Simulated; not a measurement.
# How long does r²SCAN take for CH2BFIn?

CH2BFIn has 6 atoms, and is taken here as neutral and with spin multiplicity 2. A run at the r²SCAN-D4/def2-SVP level (78 basis functions) needed 11 s, on 1 thread of an Intel Xeon at 2.5 GHz (Skylake/Cascade Lake).

Neighbour distances: In–F 1.63 Å, In–C 1.60 Å, In–B 1.53 Å, In–H 1.40 Å. Single points, run with an electronic-structure code. Settings: unrestricted. Hardware for each run: 1 thread of an Intel Xeon at 2.5 GHz (Skylake/Cascade Lake).
- r²SCAN-D4 (def2-SVP, 78 functions; no search from other starts; core potential): 11 s; energy −352.85956 hartree
- HF (STO-3G, 44 functions): 56 s; energy −5842.85113 hartree

No ratio is drawn from the two times, since the runs differ in settings. ⟨S²⟩ of the unrestricted determinant reaches 2.73, against 0.75 for a pure spin state.

The r²SCAN-D4/def2-SVP run was launched with `dft run input.yaml --threads 1 --pin off --max-ram 2610MiB --events-out events.jsonl --progress --plain --runs-dir runs`.

Times are wall-clock times, each measured once on a shared host, where other jobs can slow it. The times of the program are those of a development build of December 2026. Unless noted, its times include a search for a lower state from other starts. Results belong to these settings; their convergence is not shown here.
